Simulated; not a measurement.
The cost of calculations on PtS

The system is a crystal of composition PtS. A relaxation of the atoms at the r²SCAN level (16 atoms, 5×5×4 k mesh) finished in 2.6 min, on 4 threads of an Arm Neoverse N1. Every run below took under five minutes.

Starting cell: 16 atoms, space group P4_2/m, edges of 6.452, 6.452 and 6.619 Å, angles of 90°, 17.22 Å³ per atom. Relaxations of the atoms, computed with an electronic-structure code. Further output: populations and field gradients. Settings: a 5×5×4 k mesh; no spin polarisation. Each run used 4 threads of an Arm Neoverse N1.

Method  Basis        Gap (eV)  Wall time  Notes
PBE     PAW, 420 eV  0.25      64 s
r²SCAN  PAW, 500 eV  0.46      2.6 min    also fields on a grid

No ratio is drawn from the two times, since the runs differ in settings.

The r²SCAN run was launched with:
    dft run input.yaml --threads 4 --pin off --max-ram 8192MiB --backend cpu --events-out ev --progress --plain --runs-dir out

Times are wall-clock times, each measured once on a host shared with other jobs, which makes it rough. The program was a development build of December 2026, and later builds may differ in speed. Gaps are read on the k mesh, which can miss the band edges. The results hold for the settings shown, and need not be converged.
